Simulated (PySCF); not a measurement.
# YbCl4: results and run times by method

YbCl4 has 5 atoms, and is taken here with a charge of −1 and with spin multiplicity 1. A run at the ωB97X level (105 basis functions) finished in 7.6 s in PySCF, on 2 threads of an Arm Neoverse V2, building on an earlier run.

Neighbour distances: Yb–Cl 2.49 Å. Single points with forces, computed with PySCF 2.14.0. Settings: Yb lcecp-1-SVP with ECP59, Cl def2-SVP (105 functions); density fitting; 13 f electrons in the core, outside the multiplicity; started from an earlier run. Each run used 2 threads of an Arm Neoverse V2.
- BLYP: 4.8 s; energy −1880.04055 hartree, HOMO–LUMO gap 5.88 eV
- M06-L: 6.2 s; energy −1880.13465 hartree, HOMO–LUMO gap 6.96 eV
- HF: 3.2 s; energy −1876.87916 hartree, HOMO–LUMO gap 13.40 eV
- ωB97X: 7.6 s; energy −1880.10953 hartree, HOMO–LUMO gap 12.06 eV

No ratio to BLYP is drawn for M06-L or ωB97X, because of a start from an earlier run.

The ωB97X run was launched with `OMP_NUM_THREADS=2 python run.py`.

Each time is the wall time of a single run on a host shared with other jobs, which makes it rough. The results hold for the settings shown, and need not be converged.
